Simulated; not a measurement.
# Timings for Ti23CuO48: PBEsol and HSE06

The system is a supercell of composition Ti23CuO48 with a charge of +1 per cell. A run at the HSE06 level (72 atoms, 1×1×1 shifted k mesh) took 23 min, on 7 threads of an Arm Neoverse V2.

Starting cell: 72 atoms, edges of 9.183, 9.183 and 8.817 Å, angles of 90°, 10.33 Å³ per atom. Relaxation of the atoms, run with an electronic-structure code. Further output: populations. Settings: plane waves to 420 eV with PAW; a 1×1×1 shifted k mesh; no spin polarisation; symmetry off. PBEsol took 2.1 min on 7 threads of an Arm Neoverse V2. Result: gap 0.01 eV.

Cell: 72 atoms, edges of 9.183, 9.183 and 8.817 Å, angles of 90°, 10.33 Å³ per atom. Its atoms' positions may differ from those above. Single point with forces, populations and analysis of states, computed with an electronic-structure code. Settings: plane waves to 420 eV with PAW; a 1×1×1 shifted k mesh; no spin polarisation; symmetry off. HSE06 took 23 min on 7 threads of an Arm Neoverse V2. Result: gap 0.29 eV, largest force 1.058 eV/Å.

The forces show that the atoms are well away from equilibrium.

Each time is the wall time of a single run on a shared host, where other jobs can slow it. The program was a development build of December 2026, and later builds may differ in speed. Gaps lie between the cell's highest filled and lowest empty level on the k mesh. The 1×1×1 mesh is coarse, and a denser one would cost more. Results belong to these settings; their convergence is not shown here.
